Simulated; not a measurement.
# What PBE and CCSD(T) cost for C5H11Cl

C5H11Cl has 17 atoms, and is taken here with a charge of +1 and with spin multiplicity 2. A run at the CCSD(T)/def2-TZVPP level (351 basis functions) finished in 1.8 min, on one NVIDIA H100 GPU and 2 threads of an AMD EPYC 7R13 (Zen 3). Every run below took under five minutes.

Neighbour distances: C–Cl 1.81 Å, C–C 1.51 to 1.53 Å, C–H 1.09 to 1.10 Å. Single points, computed with an electronic-structure code. Settings: unrestricted. Each run used one NVIDIA H100 GPU and 2 threads of an AMD EPYC 7R13 (Zen 3).

| Method | Basis | Energy (hartree) | Correlation energy (hartree) | Wall time | Notes |
| --- | --- | --- | --- | --- | --- |
| PBE-D4 | def2-TZVPP (351 functions) | −656.62825 | – | 12 s |  |
| r²SCAN-D4 | def2-TZVPP (351 functions) | −656.93027 | – | 16 s |  |
| B3LYP-D4 | def2-TZVPP (351 functions) | −657.12016 | – | 18 s |  |
| PBE0-D4 | def2-TZVPP (351 functions) | −656.68868 | – | 13 s |  |
| ωB97M-V | def2-TZVPP (351 functions) | −656.92602 | – | 16 s |  |
| B2PLYP | def2-TZVPP (351 functions) | −656.74447 | – | 12 s | 10 frozen orbitals |
| MP2 | def2-QZVPP (685 functions) | −656.10936 | −1.10339 | 26 s | 10 frozen orbitals |
| CCSD(T) | def2-TZVPP (351 functions) | −656.14086 | −1.15713 | 1.8 min | 10 frozen orbitals |

No ratio to PBE-D4/def2-TZVPP is drawn for the higher levels, because of different settings or searches for a lower state.

The CCSD(T)/def2-TZVPP run was launched with `dft run in.yaml --threads 2 --pin off --events-out ev --progress --plain --max-ram 22528MiB --backend cuda --devices 0, --max-vram 18GiB`.

Times are wall-clock times, each measured once on a shared host, where other jobs can slow it. Other jobs may have used the GPU too. The program was a development build of December 2026, and later builds may differ in speed. Unless noted, its times include a search for a lower state from other starts. The results hold for the settings shown, and need not be converged.
